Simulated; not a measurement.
# The cost of calculations on BSiHCl2F

BSiHCl2F has 6 atoms, and is taken here with a charge of +1 and with spin multiplicity 1. A run at the MP2/def2-TZVPP level (202 basis functions) took 17 s, on 1 thread of an AMD EPYC (Zen 3). Every run below took under a minute.

Neighbour distances: Si–Cl 2.00 Å, B–Cl 1.80 Å, B–F 1.31 Å, B–H 1.19 Å. No bond of normal length joins BHClF and SiCl, which come within 2.67 Å. Single points, run with an electronic-structure code. Each run used 1 thread of an AMD EPYC (Zen 3).
- PBE0 (def2-TZVPD, 221 functions; also forces): 31 s; energy −1334.53478 hartree, HOMO–LUMO gap 5.60 eV
- MP2 (def2-TZVPP, 202 functions; 17 frozen orbitals): 17 s; energy −1333.36963 hartree, correlation energy −0.80269 hartree
- CCSD(T) (def2-SVP, 87 functions; 17 frozen orbitals): 13 s; energy −1332.65665 hartree, correlation energy −0.66227 hartree

No ratio to PBE0/def2-TZVPD is drawn for MP2/def2-TZVPP or CCSD(T)/def2-SVP, since the runs differ in settings.

Another geometry was used too. Neighbour distances: Si–Cl 1.93 Å, B–Cl 1.67 Å, B–F 1.36 Å, B–H 1.17 Å. No bond of normal length joins BHClF and SiCl, which come within 2.42 Å. Single point, computed with an electronic-structure code. Settings: def2-SVP (87 functions); no search from other starts. r²SCAN-D4 took 4.8 s on 1 thread of an AMD EPYC (Zen 3). Result: energy −1334.36350 hartree, HOMO–LUMO gap 3.12 eV.

The MP2/def2-TZVPP run was launched with `dft run input.yaml --threads 1 --pin off --max-ram 2610MiB --events-out events.jsonl --progress --plain --runs-dir runs`.

Each time is the wall time of a single run on a shared host, where other jobs can slow it. The program was a development build of December 2026, and later builds may differ in speed. Unless noted, its times include a search for a lower state from other starts. Results belong to these settings; their convergence is not shown here.
